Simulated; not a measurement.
# How long does r²SCAN take for LiBSi2H3Br?

LiBSi2H3Br has 8 atoms, and is taken here as neutral and with spin multiplicity 1. A run at the r²SCAN-D4/def2-SVP level (106 basis functions) needed 2.2 s, on 2 threads of an Arm Neoverse V2. Every run below took under ten seconds.

Neighbour distances include: Li–Br 2.31 Å, Si–Si 2.23 Å, B–Si 1.90 Å, Li–Si 2.58 Å. Single points, run with an electronic-structure code. Each run used 2 threads of an Arm Neoverse V2.
- r²SCAN-D4 (def2-SVP, 106 functions; no search from other starts): 2.2 s; energy −3186.68478 hartree
- HF (STO-3G, 49 functions): 0.24 s; energy −3149.27510 hartree

No cost ratio is given, since the runs differ in settings.

The r²SCAN-D4/def2-SVP run was launched with `dft run input.yaml --threads 2 --pin off --max-ram 4350MiB --events-out events.jsonl --progress --plain --runs-dir runs`.

Times are wall-clock times, each measured once on a host shared with other jobs, which makes it rough. The program was a development build of December 2026, and later builds may differ in speed. Unless noted, its times include a search for a lower state from other starts. The results hold for the settings shown, and need not be converged.
